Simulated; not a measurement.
# Be4S4: results and run times by method

Be4S4 has 8 atoms, and is taken here with a charge of +1 and with spin multiplicity 2. A run at the CCSD(T)/def2-SVP level (108 basis functions) finished in 19 s, on 4 threads of an Intel Xeon Platinum 8488C (Sapphire Rapids), building on an earlier run. Every run below took under a minute.

Neighbour distances: Be–S 1.90 to 2.20 Å, Be–Be 2.20 Å. Single points, run with an electronic-structure code. Settings: unrestricted; no search from other starts. Each one ran with 4 threads of an Intel Xeon Platinum 8488C (Sapphire Rapids).

| Method | Basis | Energy (hartree) | Correlation energy (hartree) | Wall time | Notes |
| --- | --- | --- | --- | --- | --- |
| PBE-D4 | def2-TZVP (224 functions) | −1651.05854 | – | 3.5 s | started from an earlier run; also forces |
| revPBE-D4 | def2-TZVP (224 functions) | −1651.57706 | – | 3.1 s | started from an earlier run |
| B97M-V | def2-TZVP (224 functions) | −1651.53580 | – | 12 s | started from an earlier run |
| r²SCAN-D4 | def2-TZVP (224 functions) | −1651.71405 | – | 7.0 s | started from an earlier run |
| HF | STO-3G (56 functions) | −1630.79731 | – | 0.55 s |  |
| LC-ωPBE | def2-TZVP (224 functions) | −1651.27913 | – | 7.5 s | started from an earlier run |
| PBE0-D4 | def2-TZVP (224 functions) | −1651.20141 | – | 7.5 s | started from an earlier run |
| MP2 | def2-TZVP (224 functions) | −1649.68564 | −0.89191 | 5.5 s | 20 frozen orbitals; started from an earlier run |
| CCSD(T) | def2-SVP (108 functions) | −1648.82140 | −0.66207 | 19 s | 20 frozen orbitals; started from an earlier run |

No ratio to PBE-D4/def2-TZVP is drawn for the higher levels, since the runs differ in settings.

The CCSD(T)/def2-SVP run was launched with `dft run in.yaml --threads 4 --pin off --events-out ev --progress --plain --max-ram 4787MiB`.

Times are wall-clock times, each measured once on a host shared with other jobs, which makes it rough. The times of the program are those of a development build of December 2026. The results hold for the settings shown, and need not be converged.
